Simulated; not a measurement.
# How long does CCSD(T) take for ZnH4OF2?

ZnH4OF2 has 8 atoms, and is taken here as neutral and with spin multiplicity 1. A run at the CCSD(T)/def2-TZVPP level (213 basis functions) took 54 s, on 8 threads of an Arm Neoverse V1. Every run below took under a minute.

Neighbour distances: Zn–O 1.78 Å, Zn–H 1.55 Å, F–H 0.95 Å, O–H 0.96 Å. No bond of normal length joins ZnH2O, HF and HF, which come within 1.48 Å. The geometry need not be a minimum. Single points, computed with an electronic-structure code. Each one ran with 8 threads of an Arm Neoverse V1.

| Method | Basis | Energy (hartree) | Correlation energy (hartree) | HOMO–LUMO gap (eV) | Wall time | Notes |
| --- | --- | --- | --- | --- | --- | --- |
| BLYP-D4 | def2-TZVPP (213 functions) | −2056.93068 | – | – | 0.90 s |  |
| PBE-D4 | def2-TZVPP (213 functions) | −2056.33182 | – | – | 0.85 s |  |
| B97M-V | def2-TZVPP (213 functions) | −2056.41092 | – | – | 3.2 s |  |
| r²SCAN-D4 | def2-TZVPP (213 functions) | −2056.73438 | – | – | 1.7 s |  |
| HF | STO-3G (37 functions) | −2029.35854 | – | – | 0.20 s |  |
| B3LYP-D4 | def2-TZVPP (213 functions) | −2056.93126 | – | – | 1.1 s |  |
| PBE0-D4 | def2-TZVPP (213 functions) | −2056.34581 | – | 7.72 | 1.2 s |  |
| ωB97M-V | def2-TZVPP (213 functions) | −2056.68539 | – | – | 3.1 s |  |
| B2PLYP | def2-TZVPP (213 functions) | −2056.43307 | – | – | 2.1 s | 12 frozen orbitals |
| MP2 | def2-QZVPP (391 functions) | −2055.48858 | −1.42504 | – | 6.5 s | 12 frozen orbitals |
| RPA@PBE | def2-TZVPP (213 functions) | −2055.78806 | −1.85989 | – | 2.1 s | 12 frozen orbitals |
| CCSD(T) | def2-TZVPP (213 functions) | −2055.32339 | −1.31532 | – | 54 s | 12 frozen orbitals |

With matching settings and hardware, B2PLYP/def2-TZVPP took about 0.65 times as long as B97M-V/def2-TZVPP, RPA@PBE/def2-TZVPP about 0.67 times and CCSD(T)/def2-TZVPP about 17 times. A ratio under one can come from fewer iterations or a quieter host. No ratio to B97M-V/def2-TZVPP is drawn for MP2/def2-QZVPP, since the runs differ in settings.

The CCSD(T)/def2-TZVPP run was launched with `dft run in.yaml --threads 8 --pin off --events-out ev --progress --plain --max-ram 19148MiB`.

Each time is the wall time of a single run on a shared host, where other jobs can slow it. The times of the program are those of a development build of December 2026. Unless noted, its times include a search for a lower state from other starts. The results hold for the settings shown, and need not be converged.
